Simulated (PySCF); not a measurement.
# How long does PBE0 take for C3H3Cl3Si?

C3H3Cl3Si (SMILES C=C=C[Si](Cl)(Cl)Cl) has 10 atoms, and is taken here as neutral and with spin multiplicity 1. A run at the PBE0/def2-SVP level (129 basis functions) finished in 7.5 s in PySCF, on 1 thread of an Arm Neoverse N1. Every run below took under a minute.

Neighbour distances: Si–Cl 2.05 Å, Si–C 1.84 Å, C–C 1.31 Å, C–H 1.09 to 1.10 Å. Single points, run with PySCF 2.14.0 (with in-house routines). Settings: density fitting. Each run used 1 thread of an Arm Neoverse N1.

| Method | Basis | Energy (hartree) | HOMO–LUMO gap (eV) | Dipole (D) | Wall time |
| --- | --- | --- | --- | --- | --- |
| B97-D | cc-pVDZ (129 functions) | −1786.29639 | 4.97 | 2.40 | 21 s |
| PBE0 | def2-SVP (129 functions) | −1784.99829 | 7.04 | 2.36 | 7.5 s |

No ratio is drawn from the two times, since the runs differ in settings.

Each time is the wall time of a single run on a host shared with other jobs, which makes it rough. Results belong to these settings; their convergence is not shown here.
